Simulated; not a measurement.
Li2HOCl: results and run times by method

The system is a crystal of composition Li2HOCl. A run at the r²SCAN level (20 atoms, 3×5×4 k mesh) took 56 s, on 1 thread of an Arm Neoverse V2. Every run below took under a minute.

Starting cell: 20 atoms, space group Pnma, edges of 9.531, 5.558 and 5.844 Å, angles of 90°, 15.48 Å³ per atom. Relaxation of the atoms, computed with an electronic-structure code. Further output: populations and field gradients. Settings: plane waves to 420 eV with PAW; a 3×5×4 k mesh; no spin polarisation. PBE took 52 s on 1 thread of an Arm Neoverse V2. Result: gap 5.18 eV.

Cell: 20 atoms, space group Pnma, edges of 9.531, 5.558 and 5.844 Å, angles of 90°, 15.48 Å³ per atom. Single point with forces, stress, populations, fields on a grid and field gradients, computed with an electronic-structure code. Settings: plane waves to 500 eV with PAW; a 3×5×4 k mesh; no spin polarisation. r²SCAN took 56 s on 1 thread of an Arm Neoverse V2. Result: gap 5.74 eV, pressure −1.6 GPa, largest force 0.460 eV/Å.

The r²SCAN run was launched with:
    dft run input.yaml --threads 1 --pin off --max-ram 2560MiB --backend cpu --events-out ev --progress --plain --runs-dir out

Times are wall-clock times, each measured once on a host shared with other jobs, which makes it rough. The program was a development build of December 2026, and later builds may differ in speed. Gaps are read on the k mesh, which can miss the band edges. The results hold for the settings shown, and need not be converged.
